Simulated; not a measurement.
Timings for Ni2Br4: PBE, MP2 and more

Ni2Br4 has 6 atoms, and is taken here as neutral and with spin multiplicity 1. A run at the MP2/def2-TZVP level (282 basis functions) finished in 2.5 min, on 4 threads of an Intel Xeon Platinum 8559C (Emerald Rapids), building on an earlier run. Every run below took under five minutes.

Neighbour distances: Ni–Br 2.20 to 2.35 Å, Ni–Ni 2.84 Å. Single points, computed with an electronic-structure code. Settings: def2-TZVP (282 functions); no search from other starts; started from an earlier run. Each run used 4 threads of an Intel Xeon Platinum 8559C (Emerald Rapids).

Method      Energy (hartree)  Correlation energy (hartree)  HOMO–LUMO gap (eV)  Dipole (D)  Wall time  Notes
PBE-D4      −13311.50903      –                             –                   –           6.5 s
r²SCAN-D4   −13313.41231      –                             0.15                –           11 s
PBE0-D4     −13311.80058      –                             2.78                1.41        21 s       also forces
r²SCANh-D4  −13313.34707      –                             1.34                –           20 s
PBE-QIDH    −13310.15575      –                             –                   –           30 s       46 frozen orbitals
MP2         −13305.74300      −2.29692                      –                   –           2.5 min    46 frozen orbitals

No ratio to PBE-D4 is drawn for the higher levels, because of different settings or a start from an earlier run.

The MP2 run was launched with:
    dft run in.yaml --threads 4 --pin off --events-out ev --progress --plain --max-ram 8704MiB

Times are wall-clock times, each measured once on a shared host, where other jobs can slow it. The program was a development build of December 2026, and later builds may differ in speed. Results belong to these settings; their convergence is not shown here.
